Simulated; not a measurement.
# What HF and r²SCAN cost for NH2SO

NH2SO (SMILES O.[N][S]) has 5 atoms, and is taken here as neutral and with spin multiplicity 2. A run at the r²SCAN-D4/def2-SVP level (56 basis functions) finished in 6.0 s, on 1 thread of an Intel Xeon at 2.5 GHz (Skylake/Cascade Lake). Every run below took under ten seconds.

Neighbour distances: N–S 1.46 Å, O–H 0.96 to 0.97 Å. No bond of normal length joins NS and H2O, which come within 1.90 Å. Single points, computed with an electronic-structure code. Settings: unrestricted. Each run used 1 thread of an Intel Xeon at 2.5 GHz (Skylake/Cascade Lake).
- r²SCAN-D4 (def2-SVP, 56 functions; no search from other starts): 6.0 s; energy −528.95476 hartree
- HF (STO-3G, 21 functions): 1.8 s; energy −521.80648 hartree

No ratio is drawn from the two times, since the runs differ in settings. ⟨S²⟩ of the unrestricted determinant reaches 1.21, against 0.75 for a pure spin state.

The r²SCAN-D4/def2-SVP run was launched with `dft run input.yaml --threads 1 --pin off --max-ram 2610MiB --events-out events.jsonl --progress --plain --runs-dir runs`.

Each time is the wall time of a single run on a host shared with other jobs, which makes it rough. The times of the program are those of a development build of December 2026. Unless noted, its times include a search for a lower state from other starts. The results hold for the settings shown, and need not be converged.
